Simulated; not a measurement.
# CH8GeS: results and run times by method

CH8GeS has 11 atoms, and is taken here as neutral and with spin multiplicity 1. A geometry optimisation at the B3LYP/def2-SVP level (104 basis functions) took 82 s, on 2 threads of an Arm Neoverse V1.

Neighbour distances at the start include: Ge–S 2.25 Å, Ge–C 1.97 Å, Ge–H 1.54 to 1.55 Å, S–H 1.36 Å. No bond of normal length joins CH6GeS and H2, which come within 2.52 Å. Geometry optimisation, computed with an electronic-structure code. Settings: def2-SVP (104 functions). B3LYP took 82 s on 2 threads of an Arm Neoverse V1. Result: energy −2517.75871 hartree, dipole 1.97 D.

Neighbour distances at the start include: Ge–S 2.25 Å, Ge–C 1.96 Å, Ge–H 1.55 Å, S–H 1.36 Å. No bond of normal length joins CH6GeS and H2, which come within 2.43 Å. Geometry optimisation, run with an electronic-structure code. Settings: def2-SVP (104 functions). PBE-D4 took 33 s on 2 threads of an Intel Xeon Platinum 8259CL (Cascade Lake). Result: energy −2517.13080 hartree, dipole 1.33 D.

The B3LYP run was launched with `dft run input.yaml --threads 2 --pin off --max-ram 3072MiB --backend cpu --events-out ev --progress --plain --runs-dir out`.

Each time is the wall time of a single run on a host shared with other jobs, which makes it rough. The times of the program are those of a development build of December 2026. Unless noted, its times include a search for a lower state from other starts. Results belong to these settings; their convergence is not shown here.
